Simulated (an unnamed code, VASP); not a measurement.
# MgAl at 3 levels of theory: results, times and hardware

The system is a crystal of composition MgAl. A run at the r²SCAN level (2 atoms, 9×9×9 k mesh) needed 6.7 min in VASP, with 1 MPI rank on an AMD EPYC 7R13 (Zen 3).

Cell: 2 atoms, space group R-3m, edges of 5.294 Å, angles of 32.8°, 19.37 Å³ per atom. Single points with forces and stress, run with VASP 6.6.1. Settings: no spin polarisation.
- LDA (plane waves to 520 eV with PAW (Al, Mg); 18×18×18 mesh): 2.5 min with 1 MPI rank on an Intel Xeon 6975P-C (Granite Rapids); no gap, pressure −2.6 GPa
- PBE (plane waves to 520 eV with PAW (Al, Mg); 10×10×10 mesh): 62 s with 1 MPI rank on an Intel Xeon Platinum 8488C (Sapphire Rapids); no gap, pressure 0.3 GPa
- r²SCAN (plane waves to 660 eV with PAW (Al, Mg); 9×9×9 mesh): 6.7 min with 1 MPI rank on an AMD EPYC 7R13 (Zen 3); no gap, pressure −1.2 GPa

No ratio to PBE is drawn for r²SCAN, since the runs differ in hardware and settings. The time of r²SCAN includes a first step with PBE, which took 1.9 min. A busy host probably lengthened the run of r²SCAN.

Starting cell: 6 atoms, space group C2/m, edges of 5.198 Å, angles of 80.4°, 70.5° and 60°, 19.12 Å³ per atom. Relaxation of cell and atoms, computed with the unnamed code. Settings: plane waves to 500 eV with PAW; an 8×8×8 k mesh; no spin polarisation; r²SCAN on 1 thread of an AMD EPYC 7R43 (Zen 3). Result: relaxed volume 19.03 Å³/atom, no gap.

Each step of the r²SCAN (VASP) run was launched with `mpirun -np 1 vasp_std > vasp.out`.

Each time is the wall time of a single run on a host shared with other jobs, which makes it rough. The results hold for the settings shown, and need not be converged.
